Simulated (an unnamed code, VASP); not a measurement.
The cost of calculations on Zn12Se9S3

The system is an interface cell of composition Zn12Se9S3. A run at the HSE06 level (24 atoms, 4×4×1 k mesh) needed 31 s in the unnamed code, on one NVIDIA GB300 GPU and 8 threads of an Arm Neoverse V2.

Cell: 24 atoms, edges of 3.983, 3.983 and 32.852 Å, angles of 90°. Single point with forces, populations and analysis of states, run with the unnamed code. Settings: plane waves to 420 eV with PAW; a 4×4×1 k mesh; no spin polarisation. HSE06 took 31 s on one NVIDIA GB300 GPU and 8 threads of an Arm Neoverse V2. Result: gap 2.60 eV, largest force 0.019 eV/Å.

The cell is the same as above. Single point with forces, stress and fields on a grid, computed with VASP 6.6.1. Settings: plane waves to 400 eV with PAW (S, Se, Zn); a 6×6×1 k mesh; no spin polarisation; PBEsol. Result: gap 1.34 eV, largest force 0.008 eV/Å.

The HSE06 run was launched with:
    dft run in.yaml --threads 8 --pin off --max-ram 118750MiB --runs-dir r --events-out ev --progress --plain --backend cuda --devices 0,

Times are wall-clock times, each measured once on a shared host, where other jobs can slow it. Other jobs may have used the GPU too. The unnamed code was a development build of December 2026, and later builds may differ in speed. Gaps lie between the cell's highest filled and lowest empty level on the k mesh. The results hold for the settings shown, and need not be converged.
